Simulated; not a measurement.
# How long does CCSD(T) take for C2H7GaSi?

C2H7GaSi (SMILES C1[CH2][GaH][SiH2]1) has 11 atoms, and is taken here as neutral and with spin multiplicity 1. A run at the CCSD(T)/def2-TZVPP level (250 basis functions) finished in 1.9 min, on 4 threads of an Intel Xeon Platinum 8488C (Sapphire Rapids). Every run below took under five minutes.

Neighbour distances include: Ga–Si 2.41 Å, Ga–C 2.01 Å, Si–C 1.91 Å, C–C 1.55 Å. Single points, computed with an electronic-structure code. Hardware for each run: 4 threads of an Intel Xeon Platinum 8488C (Sapphire Rapids).

| Method | Basis | Energy (hartree) | Correlation energy (hartree) | HOMO–LUMO gap (eV) | Dipole (D) | Wall time | Notes |
| --- | --- | --- | --- | --- | --- | --- | --- |
| PBE-D4 | def2-TZVPP (250 functions) | −2294.22278 | – | 3.01 | 0.80 | 2.9 s | also forces |
| r²SCAN-D4 | def2-TZVPP (250 functions) | −2294.68500 | – | 3.43 | 0.76 | 5.5 s | also forces |
| B3LYP-D4 | def2-TZVPP (250 functions) | −2294.86366 | – | 4.38 | 0.70 | 7.0 s | also forces |
| PBE0-D4 | def2-TZVPP (250 functions) | −2294.30552 | – | 4.81 | – | 4.8 s |  |
| ωB97X-V | def2-TZVPP (250 functions) | −2294.52679 | – | 8.92 | – | 9.0 s |  |
| B2PLYP | def2-TZVPP (250 functions) | −2294.20311 | – | – | – | 6.5 s | 16 frozen orbitals |
| MP2 | def2-QZVPP (483 functions) | −2293.01696 | −0.97805 | – | – | 30 s | 16 frozen orbitals |
| CCSD(T) | def2-TZVPP (250 functions) | −2292.75690 | −0.77032 | – | – | 1.9 min | 16 frozen orbitals |

At the same numerical settings on the same kind of machine, r²SCAN-D4/def2-TZVPP took about 1.9 times as long as PBE-D4/def2-TZVPP, and B3LYP-D4/def2-TZVPP about 2.5 times. No ratio to PBE-D4/def2-TZVPP is drawn for the other higher levels, since the runs differ in settings.

The CCSD(T)/def2-TZVPP run was launched with `dft run in.yaml --threads 4 --pin off --events-out ev --progress --plain --max-ram 10444MiB`.

Times are wall-clock times, each measured once on a host shared with other jobs, which makes it rough. The program was a development build of December 2026, and later builds may differ in speed. Unless noted, its times include a search for a lower state from other starts. Results belong to these settings; their convergence is not shown here.
